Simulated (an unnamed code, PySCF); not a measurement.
# What r²SCAN cost for C4H10SSi

C4H10SSi (SMILES [SiH3]CC1CCS1) has 16 atoms, and is taken here as neutral and with spin multiplicity 1.

Neighbour distances include: C–S 1.83 to 1.85 Å, Si–C 1.91 Å, C–C 1.51 to 1.54 Å, Si–H 1.46 Å. Single points, computed with the unnamed code. Each one ran with 4 threads of an Arm Neoverse V2.
- r²SCAN-D4 (def2-SVP, 142 functions; no search from other starts): 1.9 s; energy −845.61559 hartree
- HF (STO-3G, 48 functions): 0.18 s; energy −834.23957 hartree

No ratio is drawn from the two times, since the runs differ in settings.

Another geometry was used too. Neighbour distances include: C–S 1.83 to 1.86 Å, Si–C 1.91 Å, C–C 1.51 to 1.53 Å, Si–H 1.46 Å. NMR calculation with field gradients and fields on a grid, computed with PySCF 2.14.0 (with in-house routines). Settings: pcSseg-1 (166 functions); density fitting; PBE0. Result: mean C shielding 154.6 ppm, mean H shielding 28.83 ppm, HOMO–LUMO gap 6.31 eV.

The r²SCAN-D4/def2-SVP run was launched with `dft run input.yaml --threads 4 --pin off --max-ram 7830MiB --events-out events.jsonl --progress --plain --runs-dir runs`.

Times are wall-clock times, each measured once on a shared host, where other jobs can slow it. The unnamed code was a development build of December 2026, and later builds may differ in speed. Unless noted, its times include a search for a lower state from other starts. Results belong to these settings; their convergence is not shown here.
